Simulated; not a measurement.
# C4H9Cl2Ga: results and run times by method

C4H9Cl2Ga has 16 atoms, and is taken here as neutral and with spin multiplicity 1. A run at the RPA@PBE/def2-TZVP level (300 basis functions) needed 18 s, on 4 threads of an Arm Neoverse V1, building on an earlier run.

Neighbour distances: Ga–Cl 2.15 Å, Ga–C 1.96 Å, C–C 1.53 to 1.54 Å, C–H 1.10 to 1.11 Å. Single points, run with an electronic-structure code. Settings: no search from other starts. Each run used 4 threads of an Arm Neoverse V1.

| Method | Basis | Energy (hartree) | Correlation energy (hartree) | HOMO–LUMO gap (eV) | Dipole (D) | Wall time | Notes |
| --- | --- | --- | --- | --- | --- | --- | --- |
| LDA | def2-TZVP (300 functions) | −2995.80964 | – | 4.84 | – | 3.9 s | started from an earlier run |
| PBE-D4 | def2-TZVP (300 functions) | −3002.43014 | – | 5.03 | 3.46 | 6.5 s | started from an earlier run; also forces |
| r²SCAN-D4 | def2-TZVP (300 functions) | −3003.14648 | – | 5.52 | – | 12 s | started from an earlier run |
| HF | STO-3G (65 functions) | −2965.07312 | – | 12.93 | – | 0.50 s |  |
| CAM-B3LYP-D4 | def2-TZVP (300 functions) | −3003.37455 | – | 9.31 | – | 15 s | started from an earlier run |
| PBE0-D4 | def2-TZVP (300 functions) | −3002.57425 | – | 7.06 | – | 13 s | started from an earlier run |
| r²SCANh-D4 | def2-TZVP (300 functions) | −3003.12873 | – | 6.25 | – | 18 s | started from an earlier run |
| MP2 | def2-TZVP (300 functions) | −3000.44442 | −1.27149 | – | – | 13 s | 23 frozen orbitals; started from an earlier run |
| RPA@PBE | def2-TZVP (300 functions) | −3001.15858 | −2.07680 | – | – | 18 s | 23 frozen orbitals; started from an earlier run |

No ratio to PBE-D4/def2-TZVP is drawn for the higher levels, since the runs differ in settings.

The RPA@PBE/def2-TZVP run was launched with `dft run in.yaml --threads 4 --pin off --events-out ev --progress --plain --max-ram 4787MiB`.

Each time is the wall time of a single run on a host shared with other jobs, which makes it rough. The program was a development build of December 2026, and later builds may differ in speed. Results belong to these settings; their convergence is not shown here.
